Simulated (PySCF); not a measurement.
# What BLYP and MP2 cost for C4H7B

C4H7B (SMILES BCC1C=C1) has 12 atoms, and is taken here as neutral and with spin multiplicity 1. A run at the MP2/6-311G** level (132 basis functions) took 70 s in PySCF, on 1 thread of an Intel Xeon at 2.7 GHz. Every run below took under five minutes.

Neighbour distances: C–C 1.30 to 1.52 Å, B–C 1.57 Å, C–H 1.06 to 1.10 Å, B–H 1.17 Å. Single points with forces, run with PySCF 2.14.0. Hardware for each run: 1 thread of an Intel Xeon at 2.7 GHz.

| Method | Basis | Energy (hartree) | Correlation energy (hartree) | HOMO–LUMO gap (eV) | Dipole (D) | Wall time | Notes |
| --- | --- | --- | --- | --- | --- | --- | --- |
| BLYP | 6-311G** (132 functions) | −181.30421 | – | 3.79 | 0.92 | 67 s |  |
| HF | def2-SVP (105 functions) | −179.97498 | – | 12.20 | 0.72 | 18 s |  |
| B3LYP | 6-31G* (89 functions) | −181.36264 | – | 5.65 | 0.88 | 44 s | Cartesian functions |
| PBE0 | def2-SVP (105 functions) | −180.99698 | – | 6.02 | 0.88 | 51 s |  |
| MP2 | 6-311G** (132 functions) | −180.80264 | −0.65569 | – | – | 70 s | 5 frozen orbitals |

On like hardware and at like settings, PBE0/def2-SVP took about 2.9 times as long as HF/def2-SVP. No ratio to HF/def2-SVP is drawn for B3LYP/6-31G* or MP2/6-311G**, since the runs differ in settings.

The MP2/6-311G** run was launched with `OMP_NUM_THREADS=1 python job.py`.

Times are wall-clock times, each measured once on a shared host, where other jobs can slow it. The results hold for the settings shown, and need not be converged.
